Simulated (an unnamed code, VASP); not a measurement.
# In16O25: results and run times by method

The system is a supercell of composition In16O25 with a charge of −2 per cell. A run at the HSE06 level (41 atoms, 1×1×1 shifted k mesh) finished in 27 s in the unnamed code, on 8 threads of an Intel Xeon 6975P-C (Granite Rapids).

Cell: 41 atoms, edges of 8.910 Å, angles of 109.5°, 13.28 Å³ per atom. Single points with forces, run with the unnamed code. Settings: no spin polarisation. Each run used 8 threads of an Intel Xeon 6975P-C (Granite Rapids).
- LDA (plane waves to 420 eV with PAW (an earlier set); 1×1×1 shifted mesh): 2.0 s; gap 2.60 eV, largest force 0.305 eV/Å
- PBE (plane waves to 420 eV with PAW (an earlier set); 2×2×2 shifted mesh): 5.7 s; gap 1.35 eV, largest force 0.059 eV/Å
- r²SCAN (plane waves to 500 eV with PAW (an earlier set); 1×1×1 shifted mesh): 3.8 s; gap 3.08 eV, largest force 0.244 eV/Å
- HSE06 (plane waves to 420 eV with PAW (an earlier set); 1×1×1 shifted mesh): 27 s; gap 4.04 eV, largest force 0.396 eV/Å

At the same numerical settings on the same kind of machine, HSE06 took about 13 times as long as LDA. No ratio to LDA is drawn for r²SCAN, since the runs differ in settings. The gap is 1.44 eV wider with HSE06 than with LDA.

Cell: 41 atoms, edges of 8.910 Å, angles of 109.5°, 13.28 Å³ per atom. Its atoms' positions may differ from those above. Single points with forces and stress, computed with VASP 6.6.1. Settings: plane waves to 520 eV with PAW (In_d, O); a 1×1×1 k mesh; no spin polarisation.
- PBE: largest force 0.035 eV/Å
- PBE0 (PRECFOCK = Fast): largest force 0.239 eV/Å

The HSE06 run was launched with `dft run input.yaml --threads 8 --pin off --max-ram 18841MiB --backend cpu --events-out ev --progress --plain --runs-dir out`.

Times are wall-clock times, each measured once on a host shared with other jobs, which makes it rough. The times of the unnamed code are those of a development build of December 2026. Gaps lie between the cell's highest filled and lowest empty level on the k mesh. The 1×1×1 mesh is coarse, and a denser one would cost more. The results hold for the settings shown, and need not be converged.
